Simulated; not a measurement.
# C3H3LiSi: results and run times by method

C3H3LiSi has 8 atoms, and is taken here as neutral and with spin multiplicity 1. A run at the r²SCAN-D4/def2-SVP level (84 basis functions) needed 1.2 s, on 2 threads of an Arm Neoverse V2. Every run below took under ten seconds.

Neighbour distances include: Si–C 1.74 Å, Li–Si 2.50 Å, C–C 1.34 to 1.42 Å, Li–C 2.01 Å. Single points, computed with an electronic-structure code. Each run used 2 threads of an Arm Neoverse V2.

| Method | Basis | Energy (hartree) | Wall time | Notes |
| --- | --- | --- | --- | --- |
| r²SCAN-D4 | def2-SVP (84 functions) | −412.75394 | 1.2 s | no search from other starts |
| HF | STO-3G (32 functions) | −406.75486 | 0.12 s |  |

No cost ratio is given, since the runs differ in settings.

The r²SCAN-D4/def2-SVP run was launched with `dft run input.yaml --threads 2 --pin off --max-ram 4350MiB --events-out events.jsonl --progress --plain --runs-dir runs`.

Times are wall-clock times, each measured once on a host shared with other jobs, which makes it rough. The times of the program are those of a development build of December 2026. Unless noted, its times include a search for a lower state from other starts. Results belong to these settings; their convergence is not shown here.
